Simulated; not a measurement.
# How long does CCSD(T) take for Ge2Si7H12Cl2?

Ge2Si7H12Cl2 has 23 atoms, and is taken here as neutral and with spin multiplicity 1. A run at the CCSD(T)/def2-TZVP level (438 basis functions) finished in 75 s, on one NVIDIA H100 GPU and 4 threads of an AMD EPYC 7R13 (Zen 3). Every run below took under five minutes.

Neighbour distances include: Ge–Ge 2.47 Å, Ge–Cl 2.18 Å, Ge–Si 2.39 Å, Si–Si 2.35 Å. Single points, run with an electronic-structure code. Each one ran with one NVIDIA H100 GPU and 4 threads of an AMD EPYC 7R13 (Zen 3).

| Method | Basis | Energy (hartree) | Dipole (D) | Wall time | Notes |
| --- | --- | --- | --- | --- | --- |
| LDA | def2-TZVPP | −7090.92251 | 3.73 | 10 s | also forces |
| PBE-D4 | def2-TZVPP | −7106.35011 | 3.53 | 8.2 s | also forces |
| B97M-V | def2-TZVPP | −7106.83931 | 3.38 | 8.6 s | also forces |
| r²SCAN-D4 | def2-TZVPP | −7108.11842 | 3.77 | 5.7 s | also forces |
| B3LYP-D4 | def2-TZVPP | −7108.68063 | 3.79 | 7.3 s | also forces |
| PBE0-D4 | def2-TZVPP | −7106.73421 | 3.80 | 6.4 s | also forces |
| ωB97M-V | def2-TZVPP | −7107.91120 | 3.84 | 12 s | also forces |
| B2PLYP | def2-TZVPP | −7106.49269 | – | 8.8 s |  |
| MP2 | def2-TZVPP | −7101.23093 | – | 7.4 s |  |
| CCSD(T) | def2-TZVP (438 functions) | −7101.40507 | – | 75 s |  |

No ratio to PBE-D4/def2-TZVPP is drawn for the higher levels, because of different settings or a GPU on a shared host.

Each time is the wall time of a single run on a shared host, where other jobs can slow it. Other jobs may have used the GPU too. The times of the program are those of a development build of December 2026. Unless noted, its times include a search for a lower state from other starts. The results hold for the settings shown, and need not be converged.
